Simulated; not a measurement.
How long does CCSD(T) take for MgHOCl?

MgHOCl (SMILES [OH][Mg][Cl]) has 4 atoms, and is taken here as neutral and with spin multiplicity 3, which need not be its ground state. A run at the CCSD(T)/def2-TZVP level (106 basis functions) finished in 41 s, on 2 threads of an Arm Neoverse V1. Every run below took under a minute.

Neighbour distances: Mg–Cl 2.45 Å, Mg–O 1.78 Å, O–H 0.96 Å. Single points, computed with an electronic-structure code. Settings: unrestricted. Each run used 2 threads of an Arm Neoverse V1.

Method     Basis                    Energy (hartree)  Wall time  Notes
r²SCAN-D4  def2-SVP (55 functions)  −735.68399        14 s       no search from other starts
HF         STO-3G (24 functions)    −726.03988        0.77 s

No ratio is drawn from the two times, since the runs differ in settings.

Another geometry was used too. Neighbour distances: Mg–Cl 2.38 Å, Mg–O 1.98 Å, O–H 0.97 Å. Single point, run with an electronic-structure code. Settings: def2-TZVP (106 functions); unrestricted. CCSD(T) (7 frozen orbitals) took 41 s on 2 threads of an Arm Neoverse V1. Result: energy −735.24928 hartree, correlation energy −0.63715 hartree.

Another geometry was used too. Neighbour distances: Mg–Cl 2.18 Å, Mg–O 1.75 Å, O–H 0.95 Å. Single point with forces, run with an electronic-structure code. Settings: def2-mTZVP (63 functions); unrestricted. r²SCAN0-D3(BJ) took 12 s on 4 threads of an Arm Neoverse V1. Result: energy −735.93569 hartree, dipole 5.34 D.

The CCSD(T)/def2-TZVP run was launched with:
    dft run input.yaml --threads 2 --pin off --max-ram 5220MiB --events-out events.jsonl --progress --plain --runs-dir runs

Each time is the wall time of a single run on a shared host, where other jobs can slow it. The times of the program are those of a development build of December 2026. Unless noted, its times include a search for a lower state from other starts. The results hold for the settings shown, and need not be converged.
